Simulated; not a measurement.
# Ga16N17 at 3 levels of theory: results, times and hardware

The system is a supercell of composition Ga16N17. A run at the HSE06 level (33 atoms, 1×1×1 shifted k mesh) needed 1.9 min, on one NVIDIA H100 GPU and 2 threads of an AMD EPYC 7R13 (Zen 3), building on an earlier run. Every run below took under five minutes.

Cell: 33 atoms, edges of 6.437, 6.437 and 10.487 Å, angles of 90°, 90° and 120°, 11.40 Å³ per atom. Single points with forces, run with an electronic-structure code. Settings: a 1×1×1 shifted k mesh; spin-polarised; total moment held. Each one ran with one NVIDIA H100 GPU and 2 threads of an AMD EPYC 7R13 (Zen 3).

| Method | Basis | Gap (eV) | Largest force (eV/Å) | Net moment (μB) | Wall time | Notes |
| --- | --- | --- | --- | --- | --- | --- |
| PBE | PAW (an earlier set), 550 eV | 0.39 | 0.011 | 1.00 | 2.1 s |  |
| r²SCAN | PAW (an earlier set), 500 eV | 0.74 | 0.140 | 1.00 | 2.9 s |  |
| HSE06 | PAW (an earlier set), 420 eV | 1.89 | 0.567 | 1.00 | 1.9 min | started from an earlier run; also populations, field gradients and analysis of states |

No ratio to PBE is drawn for r²SCAN or HSE06, since the runs differ in settings. At one k point in this cell, the results of HSE06 may be off.

Times are wall-clock times, each measured once on a host shared with other jobs, which makes it rough. Other jobs may have used the GPU too. The program was a development build of December 2026, and later builds may differ in speed. With spin, its times can include a search for a lower state. Gaps lie between the cell's highest filled and lowest empty level on the k mesh. The 1×1×1 mesh is coarse, and a denser one would cost more. The results hold for the settings shown, and need not be converged.
